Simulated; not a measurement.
# How long does r²SCAN take for C2H2KN?

C2H2KN has 6 atoms, and is taken here as neutral and with spin multiplicity 1. A run at the r²SCAN-D4/def2-SVP level (76 basis functions) needed 1.1 s, on 1 thread of an Intel Xeon 6975P-C (Granite Rapids). Every run below took under ten seconds.

Neighbour distances include: K–N 2.40 Å, K–C 3.19 Å, C–N 1.18 Å, C–C 1.32 Å. Single points, computed with an electronic-structure code. Each run used 1 thread of an Intel Xeon 6975P-C (Granite Rapids).

| Method | Basis | Energy (hartree) | Wall time | Notes |
| --- | --- | --- | --- | --- |
| r²SCAN-D4 | def2-SVP (76 functions) | −731.77548 | 1.1 s | no search from other starts |
| HF | STO-3G (30 functions) | −722.71181 | 0.12 s |  |

No cost ratio is given, since the runs differ in settings.

The r²SCAN-D4/def2-SVP run was launched with `dft run input.yaml --threads 1 --pin off --max-ram 2610MiB --events-out events.jsonl --progress --plain --runs-dir runs`.

Each time is the wall time of a single run on a shared host, where other jobs can slow it. The times of the program are those of a development build of December 2026. Unless noted, its times include a search for a lower state from other starts. The results hold for the settings shown, and need not be converged.
